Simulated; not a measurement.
C2H5NSi at 6 levels of theory: results, times and hardware

C2H5NSi has 9 atoms, and is taken here as neutral and with spin multiplicity 1. A run at the CCSD(T)/def2-TZVPP level (205 basis functions) took 74 s, on 2 threads of an Arm Neoverse V1.

Neighbour distances: Si–C 1.70 Å, C–N 1.15 Å, Si–H 1.48 Å, C–H 1.08 Å. No bond of normal length joins CHN and CH4Si, which come within 2.46 Å. Single points, run with an electronic-structure code. Settings: def2-TZVPP (205 functions). Each run used 2 threads of an Arm Neoverse V1.

Method     Energy (hartree)  Correlation energy (hartree)  HOMO–LUMO gap (eV)  Wall time  Notes
PBE-D4     −423.10962        –                             –                   2.1 s
r²SCAN-D4  −423.31864        –                             –                   4.0 s
B3LYP-D4   −423.46777        –                             –                   2.8 s
PBE0-D4    −423.14054        –                             5.41                2.8 s
ωB97M-V    −423.34860        –                             –                   9.0 s
CCSD(T)    −422.70783        −0.70691                      –                   74 s       8 frozen orbitals

On like hardware and at like settings, r²SCAN-D4 took about 1.9 times as long as PBE-D4, ωB97M-V about 4.3 times and CCSD(T) about 35 times.

The CCSD(T) run was launched with:
    dft run in.yaml --threads 2 --pin off --events-out ev --progress --plain --max-ram 4352MiB

Times are wall-clock times, each measured once on a shared host, where other jobs can slow it. The program was a development build of December 2026, and later builds may differ in speed. Unless noted, its times include a search for a lower state from other starts. Results belong to these settings; their convergence is not shown here.
